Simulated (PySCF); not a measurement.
Timings for C3H9Dy: M06-L, TPSSh and more

C3H9Dy has 13 atoms, and is taken here as neutral and with spin multiplicity 1. A run at the TPSSh level (120 basis functions) took 14 s in PySCF, on 2 threads of an Arm Neoverse V1, building on an earlier run. Every run below took under a minute.

Neighbour distances: Dy–C 2.36 Å, C–H 1.12 Å. Single points with forces, computed with PySCF 2.14.0. Settings: Dy lcecp-1-SVP with ECP55, C def2-SVP, H def2-SVP (120 functions); density fitting; 9 f electrons in the core, outside the multiplicity; started from an earlier run. Each run used 2 threads of an Arm Neoverse V1.

Method  Energy (hartree)  HOMO–LUMO gap (eV)  Dipole (D)  Wall time
M06-L   −156.66784        3.76                5.06        16 s
TPSS    −156.71166        2.96                4.57        15 s
HF      −155.34441        9.14                5.87        3.7 s
TPSSh   −156.69535        3.66                4.74        14 s

No ratio to M06-L is drawn for TPSSh, because of a start from an earlier run.

The TPSSh run was launched with:
    OMP_NUM_THREADS=2 python run.py

Times are wall-clock times, each measured once on a host shared with other jobs, which makes it rough. Results belong to these settings; their convergence is not shown here.
